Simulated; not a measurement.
# The cost of calculations on AlGeSiH6

AlGeSiH6 has 9 atoms, and is taken here with a charge of +1 and with spin multiplicity 1. A run at the r²SCAN-D4/def2-SVP level (98 basis functions) took 0.94 s, on 2 threads of an Intel Xeon 6975P-C (Granite Rapids). Every run below took under ten seconds.

Neighbour distances include: Al–Ge 2.72 Å, Al–Si 2.57 Å, Ge–H 1.72 Å, Si–H 1.50 Å. No bond of normal length joins AlGeSiH5 and H, which come within 1.97 Å. Single points, computed with an electronic-structure code. Each one ran with 2 threads of an Intel Xeon 6975P-C (Granite Rapids).

| Method | Basis | Energy (hartree) | HOMO–LUMO gap (eV) | Wall time | Notes |
| --- | --- | --- | --- | --- | --- |
| r²SCAN-D4 | def2-SVP (98 functions) | −2611.61589 | 1.79 | 0.94 s | no search from other starts |
| HF | STO-3G (42 functions) | −2579.44319 | – | 0.14 s |  |

No ratio is drawn from the two times, since the runs differ in settings.

The r²SCAN-D4/def2-SVP run was launched with `dft run input.yaml --threads 2 --pin off --max-ram 4350MiB --events-out events.jsonl --progress --plain --runs-dir runs`.

Each time is the wall time of a single run on a host shared with other jobs, which makes it rough. The program was a development build of December 2026, and later builds may differ in speed. Unless noted, its times include a search for a lower state from other starts. Results belong to these settings; their convergence is not shown here.
